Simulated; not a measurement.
MoSe2 at 10 levels of theory: results, times and hardware

MoSe2 has 3 atoms, and is taken here with a charge of −1 and with spin multiplicity 4, which need not be its ground state. A run at the CCSD(T)/def2-SVPD level (116 basis functions) needed 24 s, on 4 threads of an Intel Xeon Platinum 8488C (Sapphire Rapids), building on an earlier run. Every run below took under a minute.

Neighbour distances: Mo–Se 2.32 Å. Single points, computed with an electronic-structure code. Settings: unrestricted; no search from other starts. Each run used 4 threads of an Intel Xeon Platinum 8488C (Sapphire Rapids).

Method     Basis                       Energy (hartree)  Correlation energy (hartree)  Wall time  Notes
PBE-D4     def2-TZVPD (154 functions)  −4870.77088       –                             1.9 s      core potential; started from an earlier run
B97M-V     def2-TZVPD (154 functions)  −4870.57495       –                             11 s       core potential; started from an earlier run
r²SCAN-D4  def2-TZVPD (154 functions)  −4871.47734       –                             4.0 s      core potential; started from an earlier run
HF         STO-3G (63 functions)       −8683.07508       –                             2.4 s
BHLYP-D4   def2-TZVPD (154 functions)  −4871.30950       –                             6.0 s      core potential; started from an earlier run
HSE06-D4   def2-TZVPD (154 functions)  −4870.88327       –                             4.7 s      core potential; started from an earlier run
PBE0-D4    def2-TZVPD (154 functions)  −4870.87707       –                             3.7 s      core potential; started from an earlier run
MP2        def2-TZVPD (154 functions)  −4868.27920       −0.90047                      6.0 s      18 frozen orbitals; core potential; started from an earlier run
RPA@PBE    def2-TZVPD (154 functions)  −4868.63366       −1.33401                      6.0 s      18 frozen orbitals; core potential; started from an earlier run
CCSD(T)    def2-SVPD (116 functions)   −4867.56571       −0.79860                      24 s       18 frozen orbitals; core potential; started from an earlier run

No ratio to PBE-D4/def2-TZVPD is drawn for the higher levels, because of different settings or a start from an earlier run. The highest filled level lies above zero in at least one run, where the extra charge is then held only by the finite basis. ⟨S²⟩ of the unrestricted determinant reaches 4.40, against 3.75 for a pure spin state.

The CCSD(T)/def2-SVPD run was launched with:
    dft run in.yaml --threads 4 --pin off --events-out ev --progress --plain --max-ram 3916MiB

Each time is the wall time of a single run on a shared host, where other jobs can slow it. The times of the program are those of a development build of December 2026. Results belong to these settings; their convergence is not shown here.
